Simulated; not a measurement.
# How long does r²SCAN take for Si14C14?

The system is a slab of composition Si14C14. A relaxation of the atoms at the r²SCAN level (28 atoms, 9×4×1 k mesh) took 15 min, on 4 threads of an Arm Neoverse V2.

Starting cell: 28 atoms, edges of 3.093, 5.071 and 30.964 Å, angles of 90°. Relaxation of the atoms, run with an electronic-structure code. Further output: fields on a grid. Settings: plane waves to 420 eV with PAW (an earlier set); an 8×6×1 k mesh; no spin polarisation. PBE took 91 s on 4 threads of an Arm Neoverse V1. Result: gap 1.57 eV.

Another structure of this composition, at the start: 28 atoms, edges of 3.075, 7.339 and 27.058 Å, angles of 90°. Relaxation of the atoms, computed with an electronic-structure code. Settings: plane waves to 500 eV with PAW; a 9×4×1 k mesh; no spin polarisation. r²SCAN took 15 min on 4 threads of an Arm Neoverse V2. Result: gap 0.05 eV.

The r²SCAN run was launched with `dft run input.yaml --threads 4 --pin off --max-ram 10240MiB --backend cpu --events-out ev --progress --plain --runs-dir out`.

Times are wall-clock times, each measured once on a host shared with other jobs, which makes it rough. The program was a development build of December 2026, and later builds may differ in speed. Gaps lie between the cell's highest filled and lowest empty level on the k mesh. The results hold for the settings shown, and need not be converged.
